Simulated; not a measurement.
# The cost of calculations on CaH2O2

The system is a crystal of composition CaH2O2. A run at the r²SCAN level (20 atoms, 4×4×4 k mesh) took 48 s, on 1 thread of an Intel Xeon Platinum 8375C (Ice Lake).

Cell: 20 atoms, space group P2_1/c, edges of 5.395, 6.039 and 5.952 Å, angles of 90°, 104.6° and 90°, 9.38 Å³ per atom. Single points with forces, stress, populations and field gradients, computed with an electronic-structure code. Settings: a 4×4×4 k mesh; no spin polarisation. Each run used 1 thread of an Intel Xeon Platinum 8375C (Ice Lake).
- PBE (plane waves to 420 eV with PAW; also fields on a grid): 26 s; gap 4.59 eV, pressure 3.5 GPa, largest force 0.297 eV/Å
- r²SCAN (plane waves to 500 eV with PAW): 48 s; gap 5.21 eV, pressure 0.2 GPa, largest force 0.173 eV/Å

No cost ratio is given, since the runs differ in settings.

The r²SCAN run was launched with `dft run input.yaml --threads 1 --pin off --max-ram 2560MiB --backend cpu --events-out ev --progress --plain --runs-dir out`.

Times are wall-clock times, each measured once on a shared host, where other jobs can slow it. The times of the program are those of a development build of December 2026. Gaps are read on the k mesh, which can miss the band edges. Results belong to these settings; their convergence is not shown here.
